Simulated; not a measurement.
HfCl3: results and run times by method

HfCl3 has 4 atoms, and is taken here with a charge of +1 and with spin multiplicity 3, which need not be its ground state. A run at the CCSD(T)/def2-SVP level (86 basis functions) took 76 s, on 1 thread of an AMD EPYC 7R13 (Zen 3).

Neighbour distances: Hf–Cl 2.34 to 2.54 Å. Single points, computed with an electronic-structure code. Settings: def2-SVP (86 functions); unrestricted; core potential. Hardware for each run: 1 thread of an AMD EPYC 7R13 (Zen 3).

Method   Energy (hartree)  Correlation energy (hartree)  Wall time  Notes
PBE      −1427.42464       –                             16 s
r²SCAN   −1427.90539       –                             38 s
HF       −1425.36698       –                             12 s
B3LYP    −1428.02220       –                             7.5 s
PBE0     −1427.49608       –                             8.0 s
ωB97M-V  −1427.82024       –                             37 s
B2PLYP   −1427.35218       –                             10 s       19 frozen orbitals
RPA@PBE  −1426.08107       −0.77271                      24 s       19 frozen orbitals
CCSD(T)  −1425.86871       −0.50173                      76 s       19 frozen orbitals

No ratio to PBE is drawn for the higher levels, because of searches for a lower state.

The CCSD(T) run was launched with:
    dft run in.yaml --threads 1 --pin off --events-out ev --progress --plain --max-ram 2816MiB --backend cpu

Each time is the wall time of a single run on a shared host, where other jobs can slow it. The program was a development build of December 2026, and later builds may differ in speed. Unless noted, its times include a search for a lower state from other starts. Results belong to these settings; their convergence is not shown here.
